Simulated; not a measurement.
# The cost of calculations on C2HF3Ge

C2HF3Ge has 7 atoms, and is taken here as neutral and with spin multiplicity 1. A run at the r²SCAN-D4/def2-SVP level (107 basis functions) took 1.8 s, on 2 threads of an Arm Neoverse V2.

Neighbour distances: Ge–F 1.82 Å, C–F 1.30 Å, C–C 1.19 Å, C–H 1.05 Å. No bond of normal length joins C2HF and GeF2, which come within 2.67 Å. Single points, run with an electronic-structure code. Hardware for each run: 2 threads of an Arm Neoverse V2.
- r²SCAN-D4 (def2-SVP, 107 functions; no search from other starts): 1.8 s; energy −2452.56642 hartree, HOMO–LUMO gap 4.39 eV
- HF (STO-3G, 44 functions): 0.22 s; energy −2421.11164 hartree

No ratio is drawn from the two times, since the runs differ in settings.

The r²SCAN-D4/def2-SVP run was launched with `dft run input.yaml --threads 2 --pin off --max-ram 5220MiB --events-out events.jsonl --progress --plain --runs-dir runs`.

Times are wall-clock times, each measured once on a host shared with other jobs, which makes it rough. The times of the program are those of a development build of December 2026. Unless noted, its times include a search for a lower state from other starts. Results belong to these settings; their convergence is not shown here.
